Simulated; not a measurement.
# GaAl5 at 6 levels of theory: results, times and hardware

GaAl5 has 6 atoms, and is taken here as neutral and with spin multiplicity 1. A run at the CCSD(T)/def2-TZVPP level (258 basis functions) needed 7.5 min, on 4 threads of an Arm Neoverse V2, building on an earlier run. Every run below took under ten minutes.

Neighbour distances: Ga–Al 2.49 to 2.95 Å, Al–Al 2.53 to 2.69 Å. Single points, run with an electronic-structure code. Settings: no search from other starts; started from an earlier run. Hardware for each run: 4 threads of an Arm Neoverse V2.
- PBE-D4 (def2-TZVP, 233 functions; also forces): 4.3 s; energy −3136.07643 hartree, HOMO–LUMO gap 0.77 eV, dipole 0.47 D
- r²SCAN-D4 (def2-TZVP, 233 functions): 8.5 s; energy −3136.85857 hartree, HOMO–LUMO gap 0.87 eV
- LC-ωPBE (def2-TZVP, 233 functions): 6.0 s; energy −3136.22137 hartree, HOMO–LUMO gap 5.07 eV
- PBE0-D4 (def2-TZVP, 233 functions): 7.0 s; energy −3136.19511 hartree, HOMO–LUMO gap 1.85 eV
- ωB97X-V (def2-TZVP, 233 functions): 19 s; energy −3136.55281 hartree, HOMO–LUMO gap 4.93 eV
- CCSD(T) (def2-TZVPP, 258 functions; 34 frozen orbitals): 7.5 min; energy −3133.42327 hartree, correlation energy −0.68005 hartree

No ratio to PBE-D4/def2-TZVP is drawn for the higher levels, since the runs differ in settings.

The CCSD(T)/def2-TZVPP run was launched with `dft run in.yaml --threads 4 --pin off --events-out ev --progress --plain --max-ram 4787MiB`.

Times are wall-clock times, each measured once on a host shared with other jobs, which makes it rough. The times of the program are those of a development build of December 2026. Results belong to these settings; their convergence is not shown here.
